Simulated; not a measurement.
# The cost of calculations on CH3AlO2S

CH3AlO2S (SMILES O[CH]1[S][Al]1[OH]) has 8 atoms, and is taken here as neutral and with spin multiplicity 1. A run at the CCSD(T)/def2-TZVPP level (219 basis functions) took 2.0 min, on 2 threads of an Arm Neoverse V2. Every run below took under five minutes.

Neighbour distances include: Al–S 2.11 Å, C–S 2.00 Å, Al–O 1.68 Å, Al–C 1.91 Å. Single points, run with an electronic-structure code. Each one ran with 2 threads of an Arm Neoverse V2.

| Method | Basis | Energy (hartree) | Correlation energy (hartree) | HOMO–LUMO gap (eV) | Dipole (D) | Wall time | Notes |
| --- | --- | --- | --- | --- | --- | --- | --- |
| LDA | def2-TZVPP (219 functions) | −827.29171 | – | 3.53 | – | 1.6 s |  |
| revPBE-D4 | def2-TZVPP (219 functions) | −830.96881 | – | 3.67 | – | 2.6 s |  |
| B97M-V | def2-TZVPP (219 functions) | −830.92840 | – | 4.06 | – | 12 s |  |
| r²SCAN-D4 | def2-TZVPP (219 functions) | −830.98954 | – | 4.19 | 1.21 | 7.5 s | also forces |
| CAM-B3LYP-D4 | def2-TZVPP (219 functions) | −831.08472 | – | 7.82 | – | 4.5 s |  |
| HSE06-D4 | def2-TZVPP (219 functions) | −830.65920 | – | 4.85 | – | 4.3 s |  |
| PBE0-D4 | def2-TZVPP (219 functions) | −830.68126 | – | 5.61 | – | 4.0 s |  |
| PBE-QIDH | def2-TZVPP (219 functions) | −830.47402 | – | – | – | 7.5 s | 13 frozen orbitals |
| MP2 | def2-QZVPP (401 functions) | −829.92082 | −0.95963 | – | – | 23 s | 13 frozen orbitals |
| RPA@PBE | def2-TZVPP (219 functions) | −830.26824 | −1.39643 | – | – | 8.0 s | 13 frozen orbitals |
| CCSD(T) | def2-TZVPP (219 functions) | −829.88524 | −0.95100 | – | – | 2.0 min | 13 frozen orbitals |

At the same numerical settings on the same kind of machine, PBE-QIDH/def2-TZVPP took about 4.8 times as long as LDA/def2-TZVPP, RPA@PBE/def2-TZVPP about 5.2 times and CCSD(T)/def2-TZVPP about 79 times. No ratio to LDA/def2-TZVPP is drawn for r²SCAN-D4/def2-TZVPP or MP2/def2-QZVPP, since the runs differ in settings.

The CCSD(T)/def2-TZVPP run was launched with `dft run in.yaml --threads 2 --pin off --events-out ev --progress --plain --max-ram 4352MiB`.

Times are wall-clock times, each measured once on a host shared with other jobs, which makes it rough. The program was a development build of December 2026, and later builds may differ in speed. Unless noted, its times include a search for a lower state from other starts. The results hold for the settings shown, and need not be converged.
